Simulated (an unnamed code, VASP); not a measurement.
# Timings for Si65: PBEsol, HSE06 and more

The system is a supercell of composition Si65. A run at the HSE06 level (65 atoms, 1×1×1 shifted k mesh) finished in 18 min in VASP, with 1 MPI rank on an AMD EPYC (Zen 5).

Cell: 65 atoms, edges of 10.866 Å, angles of 90°, 19.74 Å³ per atom. Single points with forces and stress, computed with VASP 6.6.1. Settings: a 1×1×1 shifted k mesh; no spin polarisation; symmetry off.

| Method | Basis | Gap (eV) | Pressure (GPa) | Largest force (eV/Å) | Wall time | Hardware | Notes |
| --- | --- | --- | --- | --- | --- | --- | --- |
| PBEsol | PAW (Si), 400 eV | – | 0.8 | 0.018 | 4.5 min | 1 MPI rank, AMD EPYC (Zen 5) |  |
| r²SCAN | PAW (Si), 520 eV | 0.25 | 1.1 | 0.497 | 48 min | 1 MPI rank, Intel Xeon 6975P-C (Granite Rapids) | also fields on a grid |
| HSE06 | PAW (Si), 400 eV | 0.76 | 0.7 | 0.387 | 18 min | 1 MPI rank, AMD EPYC (Zen 5) | PRECFOCK = Fast |

At the same numerical settings on the same kind of machine, HSE06 took about 4.1 times as long as PBEsol. No ratio to PBEsol is drawn for r²SCAN, since the runs differ in hardware and settings. The times of r²SCAN and HSE06 include a first step with PBE, which took 14 min and 4.2 min.

Another structure of this composition, at the start: 65 atoms, edges of 10.940 Å, angles of 90°, 20.15 Å³ per atom. Relaxation of the atoms, run with the unnamed code. Settings: plane waves to 500 eV with PAW; a 2×2×2 shifted k mesh; no spin polarisation; r²SCAN. Result: no gap.

Each step of the HSE06 run was launched with `mpirun -np 1 vasp_std > vasp.out`.

Times are wall-clock times, each measured once on a host shared with other jobs, which makes it rough. Gaps lie between the cell's highest filled and lowest empty level on the k mesh. The results hold for the settings shown, and need not be converged.
